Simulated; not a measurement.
# How long does r²SCAN take for Al2Sn2H6?

Al2Sn2H6 has 10 atoms, and is taken here as neutral and with spin multiplicity 1. A run at the r²SCAN-D4/def2-SVP level (118 basis functions) took 3.6 s, on 2 threads of an Arm Neoverse V1. Every run below took under ten seconds.

Neighbour distances include: Sn–Sn 2.75 Å, Al–Sn 2.62 to 2.74 Å, Al–Al 2.76 Å, Sn–H 1.78 Å. Single points, run with an electronic-structure code. Hardware for each run: 2 threads of an Arm Neoverse V1.

| Method | Basis | Energy (hartree) | Wall time | Notes |
| --- | --- | --- | --- | --- |
| r²SCAN-D4 | def2-SVP (118 functions) | −916.97870 | 3.6 s | no search from other starts; core potential |
| HF | STO-3G (78 functions) | −12407.99334 | 1.6 s |  |

No cost ratio is given, since the runs differ in settings.

The r²SCAN-D4/def2-SVP run was launched with `dft run input.yaml --threads 2 --pin off --max-ram 4350MiB --events-out events.jsonl --progress --plain --runs-dir runs`.

Times are wall-clock times, each measured once on a shared host, where other jobs can slow it. The times of the program are those of a development build of December 2026. Unless noted, its times include a search for a lower state from other starts. Results belong to these settings; their convergence is not shown here.
